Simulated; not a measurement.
# Timings for W31S65: PBE, HSE06 and more

The system is a supercell of composition W31S65 with a charge of +2 per cell. A run at the HSE06 level (96 atoms, 1×1×1 shifted k mesh) needed 2.0 min, on one NVIDIA H100 GPU and 5 threads of an AMD EPYC 7R13 (Zen 3), building on an earlier run. Every run below took under five minutes.

Cell: 96 atoms, edges of 12.508, 12.508 and 12.165 Å, angles of 90°, 90° and 120°, 17.17 Å³ per atom. Single points with forces, computed with an electronic-structure code. Settings: spin-polarised; total moment held. Each one ran with one NVIDIA H100 GPU and 5 threads of an AMD EPYC 7R13 (Zen 3).
- PBE (plane waves to 420 eV with PAW (an earlier set); 2×2×2 shifted mesh; started from an earlier run; also populations, field gradients and analysis of states): 53 s; no gap, largest force 0.086 eV/Å, net moment 2.00 μB
- r²SCAN (plane waves to 500 eV with PAW (an earlier set); 1×1×1 shifted mesh): 17 s; gap 0.07 eV, largest force 0.310 eV/Å, net moment 2.00 μB
- HSE06 (plane waves to 420 eV with PAW (an earlier set); 1×1×1 shifted mesh; started from an earlier run; also populations, field gradients and analysis of states): 2.0 min; largest force 0.536 eV/Å

No ratio to PBE is drawn for r²SCAN or HSE06, since the runs differ in settings. At one k point in this cell, the results of HSE06 may be off.

Times are wall-clock times, each measured once on a host shared with other jobs, which makes it rough. Other jobs may have used the GPU too. The program was a development build of December 2026, and later builds may differ in speed. With spin, its times can include a search for a lower state. Gaps lie between the cell's highest filled and lowest empty level on the k mesh. The results hold for the settings shown, and need not be converged.
